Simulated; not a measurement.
# SnI4 at 6 levels of theory: results, times and hardware

The system is a crystal of composition SnI4. A run at the HSE06 level (5 atoms, 4×4×4 k mesh) finished in 82 s, on one NVIDIA H100 GPU and 2 threads of an AMD EPYC 7R13 (Zen 3). Every run below took under five minutes.

Cell: 5 atoms, space group P-43m, edges of 6.084 Å, angles of 90°, 45.05 Å³ per atom. Single points with forces, stress and bands on a path, run with an electronic-structure code. Settings: a 4×4×4 k mesh; no spin polarisation.
- PBE (plane waves to 420 eV with PAW): 6.0 s on 2 threads of an Arm Neoverse V2; gap 0.80 eV, pressure 1.5 GPa, largest force 0.159 eV/Å
- r²SCAN (plane waves to 500 eV with PAW): 9.8 s on 2 threads of an AMD EPYC 7R13 (Zen 3); gap 1.14 eV, pressure 0.6 GPa, largest force 0.024 eV/Å
- HSE06 (plane waves to 420 eV with PAW): 82 s on one NVIDIA H100 GPU and 2 threads of an AMD EPYC 7R13 (Zen 3); gap 1.68 eV, pressure 0.6 GPa, largest force 0.176 eV/Å
- PBE0 (plane waves to 420 eV with PAW): 95 s on one NVIDIA H100 GPU and 2 threads of an AMD EPYC 7R13 (Zen 3); gap 2.35 eV, pressure 0.5 GPa, largest force 0.192 eV/Å

No ratio to PBE is drawn for r²SCAN, HSE06 or PBE0, since the runs differ in hardware or settings. The gap is 0.88 eV wider with HSE06 than with PBE.

Starting cell: 5 atoms, space group P-43m, edges of 6.072 Å, angles of 90°, 44.76 Å³ per atom. Relaxations of cell and atoms, computed with an electronic-structure code. Further output: fields on a grid. Settings: a 4×4×4 k mesh; no spin polarisation. Each one ran with 2 threads of an AMD EPYC 7R13 (Zen 3).
- PBE-D4 (plane waves to 420 eV with PAW): 10 s; relaxed volume 44.11 Å³/atom, gap 0.58 eV
- r²SCAN+rVV10 (plane waves to 500 eV with PAW): 49 s; relaxed volume 45.05 Å³/atom, gap 1.11 eV

No ratio is drawn from the two times, since the runs differ in settings.

The r²SCAN+rVV10 run was launched with `dft run input.yaml --threads 2 --pin off --max-ram 29491MiB --backend cpu --events-out ev --progress --plain --runs-dir out`.

Times are wall-clock times, each measured once on a host shared with other jobs, which makes it rough. Other jobs may have used the GPU too. The program was a development build of December 2026, and later builds may differ in speed. Gaps are read on the k mesh, which can miss the band edges. The results hold for the settings shown, and need not be converged.
